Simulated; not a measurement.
# The cost of calculations on C4H15HfNO4

C4H15HfNO4 has 25 atoms, and is taken here as neutral and with spin multiplicity 1. A run at the CCSD(T)/def2-TZVP level (400 basis functions) took 27 s, on one NVIDIA H100 GPU and 4 threads of an AMD EPYC 7R13 (Zen 3). Every run below took under a minute.

Neighbour distances include: Hf–O 1.93 to 2.26 Å, Hf–N 2.23 Å, C–O 1.38 to 1.40 Å, Hf–H 2.35 Å. The geometry comes from a search for a transition state. Single points, run with an electronic-structure code. Settings: core potential. Each one ran with one NVIDIA H100 GPU and 4 threads of an AMD EPYC 7R13 (Zen 3).

| Method | Basis | Energy (hartree) | Dipole (D) | Wall time | Notes |
| --- | --- | --- | --- | --- | --- |
| LDA | def2-TZVPP | −561.32267 | 0.81 | 2.3 s | also forces |
| PBE-D4 | def2-TZVPP | −564.97599 | 0.82 | 2.5 s | also forces |
| B97M-V | def2-TZVPP | −565.45487 | 0.89 | 3.8 s | also forces |
| r²SCAN-D4 | def2-TZVPP | −565.30167 | 0.86 | 2.8 s | also forces |
| B3LYP-D4 | def2-TZVPP | −565.61432 | 0.86 | 2.5 s | also forces |
| PBE0-D4 | def2-TZVPP | −564.96412 | 0.90 | 2.5 s | also forces |
| ωB97M-V | def2-TZVPP | −565.25902 | 0.91 | 4.3 s | also forces |
| PBE-QIDH | def2-TZVPP | −564.80457 | – | 3.3 s |  |
| MP2 | def2-TZVPP | −564.23287 | – | 2.1 s |  |
| CCSD(T) | def2-TZVP (400 functions) | −564.28893 | – | 27 s |  |

No ratio to PBE-D4/def2-TZVPP is drawn for the higher levels, because of different settings or a GPU on a shared host.

Each time is the wall time of a single run on a shared host, where other jobs can slow it. Other jobs may have used the GPU too. The program was a development build of December 2026, and later builds may differ in speed. Unless noted, its times include a search for a lower state from other starts. Results belong to these settings; their convergence is not shown here.
